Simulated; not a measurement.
# SiH2SIF at 2 levels of theory: results, times and hardware

SiH2SIF has 6 atoms, and is taken here with a charge of +1 and with spin multiplicity 2. A run at the CAM-B3LYP/def2-TZVP level (167 basis functions) needed 25 s, on 2 threads of an Arm Neoverse V2.

Neighbour distances include: Si–I 2.42 Å, Si–S 2.11 Å, Si–F 1.59 Å, S–H 1.34 Å. Single point with forces, computed with an electronic-structure code. Settings: def2-TZVP (167 functions); restricted open-shell; core potential. CAM-B3LYP took 25 s on 2 threads of an Arm Neoverse V2. Result: energy −1086.27105 hartree.

Another geometry was used too. Neighbour distances include: Si–I 2.34 Å, Si–S 2.36 Å, Si–F 1.37 Å, S–H 1.52 Å. The geometry need not be a minimum. Single point, computed with an electronic-structure code. Settings: ANO-RCC-VTZP (194 functions); unrestricted. LDA took 11 s on 2 threads of an Arm Neoverse V2. Result: energy −7896.17421 hartree.

The CAM-B3LYP/def2-TZVP run was launched with `dft run in.yaml --threads 2 --pin off --events-out ev --progress --plain --max-ram 4352MiB`.

Times are wall-clock times, each measured once on a shared host, where other jobs can slow it. The program was a development build of December 2026, and later builds may differ in speed. Unless noted, its times include a search for a lower state from other starts. The results hold for the settings shown, and need not be converged.
